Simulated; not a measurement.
# BSiPH: results and run times by method

BSiPH has 4 atoms, and is taken here with a charge of +1 and with spin multiplicity 5, which need not be its ground state. A run at the CCSDT(Q)/cc-pVDZ level (55 basis functions) took 3.5 min, on 1 thread of an AMD EPYC. Every run below took under five minutes.

Neighbour distances: B–P 1.76 Å, B–Si 1.91 Å, Si–H 1.49 Å. Single points, run with an electronic-structure code. Each one ran with 1 thread of an AMD EPYC.

| Method | Basis | Energy (hartree) | Correlation energy (hartree) | Wall time | Notes |
| --- | --- | --- | --- | --- | --- |
| PBE | cc-pVDZ (55 functions) | −655.46345 | – | 3.9 s | unrestricted |
| revPBE | cc-pVDZ (55 functions) | −655.68935 | – | 3.5 s | unrestricted |
| B97M-V | cc-pVDZ (55 functions) | −655.66624 | – | 13 s | unrestricted |
| r²SCAN | cc-pVDZ (55 functions) | −655.74287 | – | 8.5 s | unrestricted; also forces |
| HF | cc-pVDZ (55 functions) | −654.54047 | – | 2.7 s | unrestricted |
| B3LYP | cc-pVDZ (55 functions) | −655.84653 | – | 4.0 s | unrestricted |
| PBE0 | cc-pVDZ (55 functions) | −655.52587 | – | 5.0 s | unrestricted; also forces |
| ωB97M-V | cc-pVDZ (55 functions) | −655.75447 | – | 18 s | unrestricted; also forces |
| B2PLYP | cc-pVDZ (55 functions) | −655.52275 | – | 5.5 s | 11 frozen orbitals; unrestricted |
| RPA@PBE | cc-pVDZ (55 functions) | −654.90657 | −0.39462 | 5.5 s | 11 frozen orbitals; unrestricted |
| SC-NEVPT2(8,7) | 6-31G (37 functions) | −654.53220 | – | 5.5 s | frozen core; restricted open-shell |
| BCCD | cc-pVDZ (55 functions) | −654.76803 | −0.22755 | 10 s | 11 frozen orbitals; unrestricted |
| CCSD(T) | cc-pVDZ (55 functions) | −654.77679 | −0.23631 | 20 s | 11 frozen orbitals; unrestricted; also forces |
| CCSDT(Q) | cc-pVDZ (55 functions) | −654.77932 | −0.23885 | 3.5 min | 11 frozen orbitals; unrestricted |

No ratio to PBE/cc-pVDZ is drawn for the higher levels, because of different settings or searches for a lower state. CCSDT(Q)/cc-pVDZ lies 2.53 millihartree below CCSD(T)/cc-pVDZ.

The CCSDT(Q)/cc-pVDZ run was launched with `dft run in.yaml --threads 1 --pin off --events-out ev --progress --plain --max-ram 2393MiB`.

Each time is the wall time of a single run on a host shared with other jobs, which makes it rough. The times of the program are those of a development build of December 2026. Unless noted, its times include a search for a lower state from other starts. Results belong to these settings; their convergence is not shown here.
